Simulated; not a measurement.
# C2HMgP at 2 levels of theory: results, times and hardware

C2HMgP has 5 atoms, and is taken here as neutral and with spin multiplicity 1. A run at the r²SCAN-D4/def2-SVP level (69 basis functions) needed 2.5 s, on 1 thread of an Arm Neoverse V1. Every run below took under ten seconds.

Neighbour distances: C–P 1.60 Å, Mg–C 2.07 Å, C–C 1.33 Å, C–H 1.10 Å. Single points, computed with an electronic-structure code. Each one ran with 1 thread of an Arm Neoverse V1.
- r²SCAN-D4 (def2-SVP, 69 functions; no search from other starts): 2.5 s; energy −617.78008 hartree
- HF (STO-3G, 29 functions): 0.16 s; energy −609.16391 hartree

No ratio is drawn from the two times, since the runs differ in settings.

The r²SCAN-D4/def2-SVP run was launched with `dft run input.yaml --threads 1 --pin off --max-ram 2610MiB --events-out events.jsonl --progress --plain --runs-dir runs`.

Each time is the wall time of a single run on a shared host, where other jobs can slow it. The program was a development build of December 2026, and later builds may differ in speed. Unless noted, its times include a search for a lower state from other starts. Results belong to these settings; their convergence is not shown here.
